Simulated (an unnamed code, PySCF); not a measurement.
# C3H12BNO: results and run times by method

C3H12BNO (SMILES C[NH2+][BH2-]COC) has 18 atoms, and is taken here as neutral and with spin multiplicity 1.

Neighbour distances include: C–O 1.40 to 1.44 Å, C–N 1.46 Å, B–N 1.63 Å, B–C 1.64 Å. Single points, run with the unnamed code. Hardware for each run: 4 threads of an Arm Neoverse V2.
- r²SCAN-D4 (def2-SVP, 144 functions; no search from other starts): 1.3 s; energy −275.98509 hartree
- HF (STO-3G, 42 functions): 0.14 s; energy −271.17853 hartree

No ratio is drawn from the two times, since the runs differ in settings.

Another geometry was used too. Neighbour distances include: C–O 1.40 to 1.45 Å, C–N 1.46 Å, B–N 1.63 Å, B–C 1.64 Å. NMR calculation with field gradients, run with PySCF 2.14.0 (with in-house routines). Settings: pcSseg-1 (162 functions); density fitting; PBE0. Result: mean C shielding 132.5 ppm, mean H shielding 28.73 ppm, HOMO–LUMO gap 7.30 eV.

The r²SCAN-D4/def2-SVP run was launched with `dft run input.yaml --threads 4 --pin off --max-ram 7830MiB --events-out events.jsonl --progress --plain --runs-dir runs`.

Each time is the wall time of a single run on a shared host, where other jobs can slow it. The unnamed code was a development build of December 2026, and later builds may differ in speed. Unless noted, its times include a search for a lower state from other starts. Results belong to these settings; their convergence is not shown here.
